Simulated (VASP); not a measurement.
# Pb3SnO8: results and run times by method

The system is a periodic cell of composition Pb3SnO8. A run at the r²SCAN level (12 atoms, 2×2×2 shifted k mesh) took 17 min in VASP, with 1 MPI rank on an Intel Xeon Platinum 8259CL (Cascade Lake).

Cell: 12 atoms, edges of 4.926, 4.926 and 6.697 Å, angles of 90°, 13.54 Å³ per atom. Single points with forces, stress and fields on a grid, computed with VASP 6.6.1. Settings: a 2×2×2 shifted k mesh.

| Method | Basis | Gap (eV) | Pressure (GPa) | Largest force (eV/Å) | Wall time | Hardware | Notes |
| --- | --- | --- | --- | --- | --- | --- | --- |
| PBEsol | PAW (O, Pb_d, Sn_d), 520 eV | 2.11 | 2.5 | 2.675 | 77 s | 1 MPI rank, Intel Xeon Platinum 8488C (Sapphire Rapids) | no spin polarisation |
| r²SCAN | PAW (O, Pb_d, Sn_d), 660 eV | 2.59 | 2.0 | 2.813 | 17 min | 1 MPI rank, Intel Xeon Platinum 8259CL (Cascade Lake) | spin-polarised; also populations |

No ratio is drawn from the two times, since the runs differ in hardware and settings. The forces show that the atoms are well away from equilibrium. The time of r²SCAN includes a first step with PBE, which took 5.6 min.

Each step of the r²SCAN run was launched with `mpirun -np 1 vasp_std > vasp.out`.

Each time is the wall time of a single run on a host shared with other jobs, which makes it rough. Gaps are read on the k mesh, which can miss the band edges. The results hold for the settings shown, and need not be converged.
